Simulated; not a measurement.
# What HF and r²SCAN cost for C2OSe

C2OSe (SMILES [C]1[c-]2o[se+]21) has 4 atoms, and is taken here as neutral and with spin multiplicity 1. A run at the r²SCAN-D4/def2-SVP level (74 basis functions) finished in 1.4 s, on 1 thread of an Arm Neoverse V2. Every run below took under ten seconds.

Neighbour distances: Se–O 1.89 Å, C–Se 2.00 to 2.31 Å, C–O 1.29 Å, C–C 1.27 Å. Single points, run with an electronic-structure code. Each run used 1 thread of an Arm Neoverse V2.
- r²SCAN-D4 (def2-SVP, 74 functions; no search from other starts): 1.4 s; energy −2552.24846 hartree
- HF (STO-3G, 33 functions): 0.16 s; energy −2521.93618 hartree

No ratio is drawn from the two times, since the runs differ in settings.

The r²SCAN-D4/def2-SVP run was launched with `dft run input.yaml --threads 1 --pin off --max-ram 2610MiB --events-out events.jsonl --progress --plain --runs-dir runs`.

Each time is the wall time of a single run on a shared host, where other jobs can slow it. The times of the program are those of a development build of December 2026. Unless noted, its times include a search for a lower state from other starts. Results belong to these settings; their convergence is not shown here.
